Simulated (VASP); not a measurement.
# Timings for BaInGe: PBE, r²SCAN and more

The system is a crystal of composition BaInGe. A run at the r²SCAN level (3 atoms, 6×6×4 k mesh) took 2.8 min in VASP, with 1 MPI rank on an Intel Xeon. Every run below took under five minutes.

Cell: 3 atoms, space group P3m1, edges of 4.713, 4.713 and 5.094 Å, angles of 90°, 90° and 120°, 32.66 Å³ per atom. Single points with forces and stress, run with VASP 6.6.1. Settings: no spin polarisation.

| Method | Basis | k mesh | Gap (eV) | Pressure (GPa) | Largest force (eV/Å) | Wall time | Hardware | Notes |
| --- | --- | --- | --- | --- | --- | --- | --- | --- |
| PBE | PAW (Ba_sv, Ge_d, In_d), 520 eV | 6×6×4 | none | −0.4 | 0.109 | 41 s | 1 MPI rank, AMD EPYC 9R14 (Zen 4) |  |
| PBEsol | PAW (Ba_sv, Ge_d, In_d), 500 eV | 9×9×7 | none | −2.5 | 0.085 | 2.0 min | 1 MPI rank, Intel Xeon Platinum 8481C (Sapphire Rapids) |  |
| r²SCAN | PAW (Ba_sv, Ge_d, In_d), 520 eV | 6×6×4 | none | −1.3 | 0.083 | 2.8 min | 1 MPI rank, Intel Xeon | also fields on a grid |

No ratio to PBE is drawn for r²SCAN, since the runs differ in hardware and settings. The time of r²SCAN includes a first step with PBE, which took 39 s.

Each step of the r²SCAN run was launched with `mpirun -np 1 vasp_std > vasp.out`.

Each time is the wall time of a single run on a shared host, where other jobs can slow it. The results hold for the settings shown, and need not be converged.
